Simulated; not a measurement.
# How long does r²SCAN take for CHBClSn?

CHBClSn (SMILES [BH+][C+]1[Cl+][Sn-2]1) has 5 atoms, and is taken here with a charge of +1 and with spin multiplicity 1. A run at the r²SCAN-D4/def2-SVP level (77 basis functions) took 2.4 s, on 1 thread of an Arm Neoverse V2.

Neighbour distances include: Sn–Cl 2.50 Å, Sn–C 2.22 Å, C–Cl 1.79 Å, B–C 1.37 Å. Single points, run with an electronic-structure code. Hardware for each run: 1 thread of an Arm Neoverse V2.
- r²SCAN-D4 (def2-SVP, 77 functions; no search from other starts; core potential): 2.4 s; energy −737.51761 hartree, HOMO–LUMO gap 2.18 eV
- HF (STO-3G, 47 functions): 0.60 s; energy −6479.95206 hartree

No cost ratio is given, since the runs differ in settings.

The r²SCAN-D4/def2-SVP run was launched with `dft run input.yaml --threads 1 --pin off --max-ram 2610MiB --events-out events.jsonl --progress --plain --runs-dir runs`.

Each time is the wall time of a single run on a shared host, where other jobs can slow it. The times of the program are those of a development build of December 2026. Unless noted, its times include a search for a lower state from other starts. Results belong to these settings; their convergence is not shown here.
